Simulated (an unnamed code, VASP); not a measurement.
# NbSbSe: results and run times by method

The system is a crystal of composition NbSbSe. A run at the r²SCAN level (6 atoms, 5×5×5 k mesh) finished in 23 s in the unnamed code, on 1 thread of an Intel Xeon Platinum 8259CL (Cascade Lake).

Starting cell: 6 atoms, space group Immm, edges of 7.185 Å, angles of 150.3°, 134° and 55.7°, 21.88 Å³ per atom. Relaxation of cell and atoms, run with VASP 6.6.1. Settings: plane waves to 500 eV with PAW (Nb_sv, Sb, Se); a 12×12×12 k mesh; no spin polarisation; PBE. Result: relaxed volume 21.85 Å³/atom, no gap.

Another cell: 6 atoms, space group Immm, edges of 5.094, 3.707 and 7.137 Å, angles of 74.9°, 110.9° and 90°, 20.15 Å³ per atom. Single point with forces and stress, computed with the unnamed code. Settings: plane waves to 500 eV with PAW; a 5×5×5 k mesh; no spin polarisation. r²SCAN took 23 s on 1 thread of an Intel Xeon Platinum 8259CL (Cascade Lake). Result: no gap, pressure 12.2 GPa, largest force 2.886 eV/Å.

The forces show that the atoms are well away from equilibrium.

The r²SCAN run was launched with `dft run input.yaml --threads 1 --pin off --max-ram 2560MiB --backend cpu --events-out ev --progress --plain --runs-dir out`.

Times are wall-clock times, each measured once on a host shared with other jobs, which makes it rough. The times of the unnamed code are those of a development build of December 2026. Results belong to these settings; their convergence is not shown here.
